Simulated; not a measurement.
# The cost of calculations on VSi

VSi has 2 atoms, and is taken here with a charge of +1 and with spin multiplicity 5, which need not be its ground state. A run at the RPA@PBE/def2-TZVPP level (106 basis functions) took 15 s, on one NVIDIA H100 GPU and 2 threads of an AMD EPYC 7R13 (Zen 3).

Neighbour distances: V–Si 2.38 Å. Single points, computed with an electronic-structure code. Settings: def2-TZVPP (106 functions); unrestricted.

| Method | Energy (hartree) | Correlation energy (hartree) | Wall time | Hardware | Notes |
| --- | --- | --- | --- | --- | --- |
| PBE | −1232.73646 | – | 21 s | 1 × NVIDIA H100 + 2 threads, AMD EPYC 7R13 (Zen 3) |  |
| r²SCAN | −1233.05061 | – | 16 s | 1 × NVIDIA H100 + 2 threads, AMD EPYC 7R13 (Zen 3) |  |
| HF | −1231.52585 | – | 66 s | 1 thread, AMD EPYC 7R13 (Zen 3) |  |
| B3LYP | −1233.13873 | – | 14 s | 1 × NVIDIA H100 + 2 threads, AMD EPYC 7R13 (Zen 3) |  |
| PBE0 | −1232.77478 | – | 9.5 s | 1 × NVIDIA H100 + 2 threads, AMD EPYC 7R13 (Zen 3) |  |
| ωB97M-V | −1233.01821 | – | 13 s | 1 × NVIDIA H100 + 2 threads, AMD EPYC 7R13 (Zen 3) |  |
| B2PLYP | −1232.71239 | – | 28 s | 1 × NVIDIA H100 + 2 threads, AMD EPYC 7R13 (Zen 3) | 14 frozen orbitals |
| RPA@PBE | −1231.81568 | −0.40437 | 15 s | 1 × NVIDIA H100 + 2 threads, AMD EPYC 7R13 (Zen 3) | 14 frozen orbitals |

No ratio to PBE is drawn for the higher levels, because of searches for a lower state. ⟨S²⟩ of the unrestricted determinant reaches 6.84, against 6.00 for a pure spin state.

The RPA@PBE run was launched with `dft run in.yaml --threads 2 --pin off --events-out ev --progress --plain --max-ram 24576MiB --backend cuda --devices 0, --max-vram 18GiB`.

Times are wall-clock times, each measured once on a host shared with other jobs, which makes it rough. Other jobs may have used the GPU too. The program was a development build of December 2026, and later builds may differ in speed. Unless noted, its times include a search for a lower state from other starts. The results hold for the settings shown, and need not be converged.
